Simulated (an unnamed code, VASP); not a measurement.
# TaSi14O32: results and run times by method

The system is a supercell of composition TaSi14O32 with a charge of −3 per cell. A run at the HSE06 level (47 atoms, 1×1×1 k mesh) finished in 18 s in the unnamed code, on 8 threads of an Intel Xeon Platinum 8488C (Sapphire Rapids).

Cell: 47 atoms, edges of 10.098 Å, angles of 119.6°, 119.6° and 90.7°, 15.59 Å³ per atom. Single points with forces, computed with the unnamed code. Settings: no spin polarisation. Hardware for each run: 8 threads of an Intel Xeon Platinum 8488C (Sapphire Rapids).

| Method | Basis | k mesh | Gap (eV) | Largest force (eV/Å) | Wall time |
| --- | --- | --- | --- | --- | --- |
| PBE | PAW (an earlier set), 420 eV | 1×1×1 shifted | 3.12 | 0.096 | 3.5 s |
| r²SCAN | PAW (an earlier set), 500 eV | 1×1×1 | 3.53 | 0.666 | 4.2 s |
| HSE06 | PAW (an earlier set), 420 eV | 1×1×1 | 4.74 | 1.176 | 18 s |

No ratio to PBE is drawn for r²SCAN or HSE06, since the runs differ in settings.

Cell: 47 atoms, edges of 10.098 Å, angles of 119.6°, 119.6° and 90.7°, 15.59 Å³ per atom. Its atoms' positions may differ from those above. Single points with forces and stress, computed with VASP 6.6.1. Settings: a 1×1×1 k mesh; no spin polarisation.

| Method | Basis | Largest force (eV/Å) | Notes |
| --- | --- | --- | --- |
| r²SCAN | PAW (O, Si, Ta_pv), 580 eV | 0.451 | also fields on a grid |
| HSE06 | PAW (O, Si, Ta_pv), 520 eV | 0.730 | PRECFOCK = Fast |

The HSE06 (unnamed code) run was launched with `dft run input.yaml --threads 8 --pin off --max-ram 18841MiB --backend cpu --events-out ev --progress --plain --runs-dir out`.

Each time is the wall time of a single run on a shared host, where other jobs can slow it. The unnamed code was a development build of December 2026, and later builds may differ in speed. Gaps lie between the cell's highest filled and lowest empty level on the k mesh. The 1×1×1 mesh is coarse, and a denser one would cost more. Results belong to these settings; their convergence is not shown here.
